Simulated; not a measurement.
Rb3OCl: results and run times by method

The system is a crystal of composition Rb3OCl. A relaxation of cell and atoms at the r²SCAN+rVV10 level (10 atoms, 4×4×4 k mesh) needed 1.7 min, on 4 threads of an Intel Xeon Platinum 8259CL (Cascade Lake). Every run below took under five minutes.

Starting cell: 10 atoms, space group Imma, edges of 7.563 Å, angles of 120.2°, 90.6° and 119.1°, 30.75 Å³ per atom. Relaxation of cell and atoms, computed with an electronic-structure code. Further output: fields on a grid. Settings: plane waves to 500 eV with PAW; a 4×4×4 k mesh; no spin polarisation. r²SCAN+rVV10 took 1.7 min on 4 threads of an Intel Xeon Platinum 8259CL (Cascade Lake). Result: relaxed volume 30.49 Å³/atom, gap 0.96 eV.

Starting cell: 10 atoms, space group Imma, edges of 7.825 Å, angles of 120.1°, 90.1° and 119.9°, 33.89 Å³ per atom. Relaxation of cell and atoms, computed with an electronic-structure code. Settings: plane waves to 420 eV with PAW; a 4×4×4 k mesh; no spin polarisation. PBEsol took 36 s on 4 threads of an Intel Xeon Platinum 8259CL (Cascade Lake). Result: relaxed volume 30.75 Å³/atom, gap 0.65 eV.

The r²SCAN+rVV10 run was launched with:
    dft run input.yaml --threads 4 --pin off --max-ram 4608MiB --backend cpu --events-out ev --progress --plain --runs-dir out

Each time is the wall time of a single run on a shared host, where other jobs can slow it. The times of the program are those of a development build of December 2026. Gaps are read on the k mesh, which can miss the band edges. Results belong to these settings; their convergence is not shown here.
